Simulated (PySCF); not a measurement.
# The cost of calculations on C7H10B2

C7H10B2 (SMILES B1C=CB(C2CC2)C=C1) has 19 atoms, and is taken here as neutral and with spin multiplicity 1. An NMR calculation at the PBE0/pcSseg-1 level (203 basis functions) needed 48 s in PySCF, on 1 thread of an Intel Xeon Platinum 8375C (Ice Lake). Every run below took under a minute.

Neighbour distances: C–C 1.35 to 1.53 Å, B–C 1.54 to 1.58 Å, C–H 1.09 to 1.10 Å, B–H 1.21 Å. NMR calculations, run with PySCF 2.14.0 (with in-house routines). Settings: pcSseg-1 (203 functions); density fitting. Each one ran with 1 thread of an Intel Xeon Platinum 8375C (Ice Lake).

| Method | Mean C shielding (ppm) | Mean H shielding (ppm) | HOMO–LUMO gap (eV) | Wall time | Notes |
| --- | --- | --- | --- | --- | --- |
| PBE0 | 85.7 | 27.06 | 4.34 | 48 s | continuum solvent, dichloromethane |
| mPW1PW91 | 85.3 | 27.26 | 4.34 | 50 s |  |

No ratio is drawn from the two times, since the runs differ in settings.

Times are wall-clock times, each measured once on a shared host, where other jobs can slow it. The results hold for the settings shown, and need not be converged.
